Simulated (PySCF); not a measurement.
# Timings for C4H7NSi: PBE, B3LYP and more

C4H7NSi (SMILES [SiH3]N=C1C=CC1) has 13 atoms, and is taken here as neutral and with spin multiplicity 1. An NMR calculation at the B3LYP/pcSseg-1 level (144 basis functions) needed 9.0 s in PySCF, on 1 thread of an Intel Xeon 6975P-C (Granite Rapids).

Neighbour distances include: Si–N 1.74 Å, C–N 1.26 Å, C–C 1.35 to 1.56 Å, Si–H 1.49 to 1.50 Å. NMR calculations, computed with PySCF 2.14.0 (with in-house routines). Settings: pcSseg-1 (144 functions); density fitting. Each run used 1 thread of an Intel Xeon 6975P-C (Granite Rapids).

| Method | Mean C shielding (ppm) | Mean H shielding (ppm) | HOMO–LUMO gap (eV) | Wall time |
| --- | --- | --- | --- | --- |
| BLYP | 40.9 | 26.37 | 3.28 | 13 s |
| PBE | 46.2 | 26.11 | 3.24 | 13 s |
| B3LYP | 43.4 | 26.44 | 5.15 | 9.0 s |

With matching settings and hardware, B3LYP took about 0.71 times as long as PBE. A ratio under one can come from fewer iterations or a quieter host.

Each time is the wall time of a single run on a shared host, where other jobs can slow it. Results belong to these settings; their convergence is not shown here.
